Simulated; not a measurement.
# What PBE and CCSD(T) cost for CuBr2

CuBr2 has 3 atoms, and is taken here with a charge of +1 and with spin multiplicity 3, which need not be its ground state. A run at the CCSD(T)/def2-TZVP level (141 basis functions) needed 3.1 min, on 4 threads of an Arm Neoverse N1, building on an earlier run. Every run below took under five minutes.

Neighbour distances: Cu–Br 2.22 Å. Single points, run with an electronic-structure code. Settings: def2-TZVP (141 functions); unrestricted; no search from other starts; started from an earlier run. Each run used 4 threads of an Arm Neoverse N1.

| Method | Energy (hartree) | Correlation energy (hartree) | Wall time | Notes |
| --- | --- | --- | --- | --- |
| PBE-D4 | −6787.54776 | – | 4.8 s |  |
| r²SCAN-D4 | −6788.51073 | – | 13 s |  |
| PBE0-D4 | −6787.69579 | – | 42 s |  |
| CCSD(T) | −6784.42456 | −0.91730 | 3.1 min | 27 frozen orbitals |

No ratio to PBE-D4 is drawn for r²SCAN-D4, PBE0-D4 or CCSD(T), because of different settings or a start from an earlier run.

The CCSD(T) run was launched with `dft run in.yaml --threads 4 --pin off --events-out ev --progress --plain --max-ram 3916MiB`.

Each time is the wall time of a single run on a shared host, where other jobs can slow it. The program was a development build of December 2026, and later builds may differ in speed. Results belong to these settings; their convergence is not shown here.
